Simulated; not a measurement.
# Ag3H4 at 3 levels of theory: results, times and hardware

Ag3H4 has 7 atoms, and is taken here as neutral and with spin multiplicity 2. A run at the PBE0-D4/def2-TZVPD level (156 basis functions) needed 3.7 s, on 4 threads of an Arm Neoverse V2, building on an earlier run. Every run below took under ten seconds.

Neighbour distances: Ag–Ag 2.80 Å, Ag–H 1.65 to 1.77 Å. Single points, run with an electronic-structure code. Settings: def2-TZVPD (156 functions); unrestricted; no search from other starts; core potential; started from an earlier run. Each one ran with 4 threads of an Arm Neoverse V2.

| Method | Energy (hartree) | Wall time |
| --- | --- | --- |
| PBE-D4 | −443.36615 | 2.9 s |
| r²SCAN-D4 | −443.47712 | 7.0 s |
| PBE0-D4 | −443.28726 | 3.7 s |

No ratio to PBE-D4 is drawn for r²SCAN-D4 or PBE0-D4, because of a start from an earlier run.

The PBE0-D4 run was launched with `dft run in.yaml --threads 4 --pin off --events-out ev --progress --plain --max-ram 3916MiB`.

Each time is the wall time of a single run on a shared host, where other jobs can slow it. The program was a development build of December 2026, and later builds may differ in speed. The results hold for the settings shown, and need not be converged.
